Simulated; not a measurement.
# Timings for B62SnN64: PBE, HSE06 and more

The system is a supercell of composition B62SnN64 with a charge of −2 per cell. A run at the HSE06 level (127 atoms, 1×1×1 shifted k mesh) needed 23 s, on one NVIDIA H100 GPU and 4 threads of an AMD EPYC 7R13 (Zen 3), building on an earlier run. Every run below took under a minute.

Cell: 127 atoms, edges of 9.953, 9.953 and 12.991 Å, angles of 90°, 90° and 120°, 8.78 Å³ per atom. Single points with forces, computed with an electronic-structure code. Settings: no spin polarisation. Each one ran with one NVIDIA H100 GPU and 4 threads of an AMD EPYC 7R13 (Zen 3).

| Method | Basis | k mesh | Gap (eV) | Largest force (eV/Å) | Wall time | Notes |
| --- | --- | --- | --- | --- | --- | --- |
| PBE | PAW (an earlier set), 420 eV | 2×2×2 shifted | 2.13 | 0.112 | 15 s | started from an earlier run; also populations and analysis of states |
| r²SCAN | PAW (an earlier set), 500 eV | 1×1×1 shifted | 2.57 | 0.387 | 5.7 s |  |
| HSE06 | PAW (an earlier set), 420 eV | 1×1×1 shifted | 3.19 | 0.540 | 23 s | started from an earlier run; also populations and analysis of states |

No ratio to PBE is drawn for r²SCAN or HSE06, since the runs differ in settings.

Times are wall-clock times, each measured once on a shared host, where other jobs can slow it. Other jobs may have used the GPU too. The times of the program are those of a development build of December 2026. Gaps lie between the cell's highest filled and lowest empty level on the k mesh. The 1×1×1 mesh is coarse, and a denser one would cost more. Results belong to these settings; their convergence is not shown here.
